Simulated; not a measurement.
# How long does PBE0 take for Be13O13?

Be13O13 has 26 atoms, and is taken here as neutral and with spin multiplicity 3, which need not be its ground state. A run at the PBE0-D4/def2-TZVP level (650 basis functions) finished in 9.5 s, on one NVIDIA H100 GPU and 2 threads of an AMD EPYC 7R13 (Zen 3).

Neighbour distances: Be–O 1.45 to 1.76 Å, Be–Be 2.21 Å. Single points, computed with an electronic-structure code. Settings: def2-TZVP (650 functions); unrestricted; no search from other starts; density fitting. Each run used one NVIDIA H100 GPU and 2 threads of an AMD EPYC 7R13 (Zen 3).

| Method | Energy (hartree) | Wall time | Notes |
| --- | --- | --- | --- |
| PBE-D4 | −1170.34799 | 8.5 s | started from an earlier run |
| PBE0-D4 | −1170.35112 | 9.5 s |  |

No ratio is drawn from the two times, since the runs differ in settings.

The PBE0-D4 run was launched with `dft run in.yaml --threads 2 --pin off --events-out ev --progress --plain --max-ram 20480MiB --backend cuda --devices 0, --max-vram 18GiB`.

Each time is the wall time of a single run on a shared host, where other jobs can slow it. Other jobs may have used the GPU too. The times of the program are those of a development build of December 2026. Results belong to these settings; their convergence is not shown here.
